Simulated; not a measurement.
# What HF and r²SCAN cost for C2H9OSi

C2H9OSi (SMILES C[O+](C)[SiH3]) has 13 atoms, and is taken here with a charge of +1 and with spin multiplicity 1. A run at the r²SCAN-D4/def2-SVP level (105 basis functions) needed 1.5 s, on 2 threads of an Arm Neoverse V2. Every run below took under ten seconds.

Neighbour distances: Si–O 1.81 Å, C–O 1.43 Å, Si–H 1.45 to 1.46 Å, C–H 1.09 Å. Single points, run with an electronic-structure code. Hardware for each run: 2 threads of an Arm Neoverse V2.
- r²SCAN-D4 (def2-SVP, 105 functions; no search from other starts): 1.5 s; energy −445.73181 hartree
- HF (STO-3G, 33 functions): 0.12 s; energy −439.36322 hartree

No ratio is drawn from the two times, since the runs differ in settings.

The r²SCAN-D4/def2-SVP run was launched with `dft run input.yaml --threads 2 --pin off --max-ram 4350MiB --events-out events.jsonl --progress --plain --runs-dir runs`.

Times are wall-clock times, each measured once on a host shared with other jobs, which makes it rough. The times of the program are those of a development build of December 2026. Unless noted, its times include a search for a lower state from other starts. Results belong to these settings; their convergence is not shown here.
